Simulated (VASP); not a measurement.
How long does r²SCAN take for Sc4?

The system is a supercell of composition Sc4. A run at the r²SCAN level (4 atoms, 16×16×8 k mesh) finished in 11 min in VASP, with 2 MPI ranks on an Intel Xeon 6975P-C (Granite Rapids).

Cell: 4 atoms, edges of 3.286, 3.286 and 10.239 Å, angles of 90°, 90° and 120°, 23.93 Å³ per atom. Single point with forces and stress, run with VASP 6.6.1. Settings: plane waves to 230 eV with PAW (Sc_sv); a 16×16×8 k mesh; no spin polarisation. PBE took 27 s with 2 MPI ranks on an Intel Xeon Platinum 8559C (Emerald Rapids). Result: no gap.

Another structure of this composition: 4 atoms, edges of 3.334, 3.334 and 10.379 Å, angles of 90°, 90° and 120°, 24.98 Å³ per atom. Single point with forces and stress, computed with VASP 6.6.1. Settings: plane waves to 520 eV with PAW (Sc_sv); a 16×16×8 k mesh; no spin polarisation. r²SCAN took 11 min with 2 MPI ranks on an Intel Xeon 6975P-C (Granite Rapids). Result: no gap, pressure −0.1 GPa.

The r²SCAN run was launched with:
    mpirun -np 2 vasp_std > vasp.out

Times are wall-clock times, each measured once on a host shared with other jobs, which makes it rough. Results belong to these settings; their convergence is not shown here.
